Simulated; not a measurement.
# How long does CCSD(T) take for C2H5F3Ge?

C2H5F3Ge (SMILES [CH3][Ge]([F])([F])[CH2]F) has 11 atoms, and is taken here as neutral and with spin multiplicity 1. A run at the CCSD(T)/def2-SVP level (127 basis functions) needed 2.0 min, on 2 threads of an AMD EPYC (Zen 3).

Neighbour distances: Ge–F 1.74 Å, Ge–C 1.92 to 1.96 Å, C–F 1.38 Å, C–H 1.10 Å. Single points, run with an electronic-structure code. Each one ran with 2 threads of an AMD EPYC (Zen 3).
- PBE0 (def2-SVPD, 187 functions; also forces): 20 s; energy −2454.66963 hartree, HOMO–LUMO gap 9.00 eV, dipole 2.21 D
- MP2 (def2-TZVPP, 273 functions; 14 frozen orbitals): 40 s; energy −2453.93017 hartree, correlation energy −1.34554 hartree
- CCSD(T) (def2-SVP, 127 functions; 14 frozen orbitals): 2.0 min; energy −2452.95808 hartree, correlation energy −1.11365 hartree

No ratio to PBE0/def2-SVPD is drawn for MP2/def2-TZVPP or CCSD(T)/def2-SVP, since the runs differ in settings.

Another geometry was used too. Neighbour distances: Ge–F 1.76 Å, Ge–C 1.98 to 2.02 Å, C–F 1.37 Å, C–H 1.09 Å. Single point, run with an electronic-structure code. Settings: def2-SVP (127 functions); no search from other starts. r²SCAN-D4 took 7.5 s on 2 threads of an AMD EPYC (Zen 3). Result: energy −2455.09098 hartree.

The CCSD(T)/def2-SVP run was launched with `dft run input.yaml --threads 2 --pin off --max-ram 4350MiB --events-out events.jsonl --progress --plain --runs-dir runs`.

Times are wall-clock times, each measured once on a shared host, where other jobs can slow it. The program was a development build of December 2026, and later builds may differ in speed. Unless noted, its times include a search for a lower state from other starts. The results hold for the settings shown, and need not be converged.
